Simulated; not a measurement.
# C6H9S2 at 3 levels of theory: results, times and hardware

C6H9S2 (SMILES CCC[c+]1sccs1) has 17 atoms, and is taken here with a charge of +1 and with spin multiplicity 1. A run at the CCSD(T)/def2-SVP level (165 basis functions) needed 59 s, on 4 threads of an Arm Neoverse V1. Every run below took under a minute.

Neighbour distances: C–S 1.71 to 1.73 Å, C–C 1.37 to 1.56 Å, C–H 1.10 to 1.11 Å. Single points, computed with an electronic-structure code. Hardware for each run: 4 threads of an Arm Neoverse V1.

| Method | Basis | Energy (hartree) | Correlation energy (hartree) | Wall time | Notes |
| --- | --- | --- | --- | --- | --- |
| MP2 | def2-TZVPP (396 functions) | −1028.70133 | −1.33543 | 16 s | 16 frozen orbitals |
| CCSD(T) | def2-SVP (165 functions) | −1028.02920 | −1.20416 | 59 s | 16 frozen orbitals |

No cost ratio is given, since the runs differ in settings.

Another geometry was used too. Neighbour distances: C–S 1.70 to 1.72 Å, C–C 1.34 to 1.55 Å, C–H 1.08 to 1.09 Å. Single point, computed with an electronic-structure code. Settings: def2-SVP (165 functions); no search from other starts. r²SCAN-D4 took 2.6 s on 4 threads of an Arm Neoverse V1. Result: energy −1029.56733 hartree.

The CCSD(T)/def2-SVP run was launched with `dft run input.yaml --threads 4 --pin off --max-ram 7830MiB --events-out events.jsonl --progress --plain --runs-dir runs`.

Times are wall-clock times, each measured once on a shared host, where other jobs can slow it. The times of the program are those of a development build of December 2026. Unless noted, its times include a search for a lower state from other starts. Results belong to these settings; their convergence is not shown here.
